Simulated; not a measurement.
# How long does PBE0 take for C15H15Br3N3V?

C15H15Br3N3V has 37 atoms, and is taken here with a charge of +1 and with spin multiplicity 4, which need not be its ground state. A run at the PBE0-D4/def2-TZVP level (837 basis functions) took 48 s, on one NVIDIA H100 GPU and 2 threads of an AMD EPYC 7R13 (Zen 3).

Neighbour distances include: V–Br 2.44 to 2.46 Å, V–N 2.16 to 2.25 Å, C–N 1.35 to 1.36 Å, C–C 1.40 Å. Single points, computed with an electronic-structure code. Settings: def2-TZVP (837 functions); unrestricted; no search from other starts; density fitting. Each one ran with one NVIDIA H100 GPU and 2 threads of an AMD EPYC 7R13 (Zen 3).

| Method | Energy (hartree) | Wall time | Notes |
| --- | --- | --- | --- |
| PBE-D4 | −9409.31633 | 34 s | started from an earlier run |
| r²SCAN-D4 | −9411.10943 | 40 s | started from an earlier run |
| PBE0-D4 | −9409.62303 | 48 s |  |

No ratio to PBE-D4 is drawn for r²SCAN-D4 or PBE0-D4, because of different settings or a start from an earlier run.

The PBE0-D4 run was launched with `dft run in.yaml --threads 2 --pin off --events-out ev --progress --plain --max-ram 32768MiB --backend cuda --devices 0, --max-vram 18GiB`.

Each time is the wall time of a single run on a shared host, where other jobs can slow it. Other jobs may have used the GPU too. The times of the program are those of a development build of December 2026. The results hold for the settings shown, and need not be converged.
